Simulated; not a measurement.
# CHF2KS: results and run times by method

CHF2KS has 6 atoms, and is taken here as neutral and with spin multiplicity 1. A run at the r²SCAN-D4/def2-SVP level (89 basis functions) needed 3.3 s, on 1 thread of an Arm Neoverse V2.

Neighbour distances include: K–S 3.22 Å, K–F 2.09 Å, K–C 2.61 Å, S–F 1.77 to 1.98 Å. Single points, run with an electronic-structure code. Each run used 1 thread of an Arm Neoverse V2.

| Method | Basis | Energy (hartree) | Wall time | Notes |
| --- | --- | --- | --- | --- |
| r²SCAN-D4 | def2-SVP (89 functions) | −1235.89947 | 3.3 s | no search from other starts |
| HF | STO-3G (38 functions) | −1220.05552 | 0.26 s |  |

No ratio is drawn from the two times, since the runs differ in settings.

The r²SCAN-D4/def2-SVP run was launched with `dft run input.yaml --threads 1 --pin off --max-ram 2610MiB --events-out events.jsonl --progress --plain --runs-dir runs`.

Each time is the wall time of a single run on a shared host, where other jobs can slow it. The times of the program are those of a development build of December 2026. Unless noted, its times include a search for a lower state from other starts. Results belong to these settings; their convergence is not shown here.
